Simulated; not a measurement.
# Ti2S at 8 levels of theory: results, times and hardware

Ti2S has 3 atoms, and is taken here as neutral and with spin multiplicity 5, which need not be its ground state. A run at the RPA@PBE/def2-TZVP level (127 basis functions) finished in 4.1 s, on 4 threads of an Arm Neoverse V2, building on an earlier run. Every run below took under a minute.

Neighbour distances: Ti–Ti 2.40 Å, Ti–S 2.28 Å. Single points, computed with an electronic-structure code. Settings: def2-TZVP (127 functions); unrestricted; no search from other starts; started from an earlier run. Hardware for each run: 4 threads of an Arm Neoverse V2.

| Method | Energy (hartree) | Correlation energy (hartree) | Wall time | Notes |
| --- | --- | --- | --- | --- |
| PBE-D4 | −2096.49098 | – | 2.7 s |  |
| r²SCAN-D4 | −2096.99796 | – | 17 s |  |
| HF | −2094.37971 | – | 7.0 s |  |
| B3LYP-D4 | −2097.12628 | – | 9.0 s |  |
| HSE06-D4 | −2096.51009 | – | 8.5 s |  |
| LC-ωPBE | −2096.55891 | – | 11 s |  |
| PBE-QIDH | −2096.15388 | – | 10 s | 15 frozen orbitals |
| RPA@PBE | −2095.55060 | −1.37921 | 4.1 s | 15 frozen orbitals |

No ratio to PBE-D4 is drawn for the higher levels, because of a start from an earlier run. ⟨S²⟩ of the unrestricted determinant reaches 6.42, against 6.00 for a pure spin state.

The RPA@PBE run was launched with `dft run in.yaml --threads 4 --pin off --events-out ev --progress --plain --max-ram 3916MiB`.

Each time is the wall time of a single run on a shared host, where other jobs can slow it. The times of the program are those of a development build of December 2026. The results hold for the settings shown, and need not be converged.
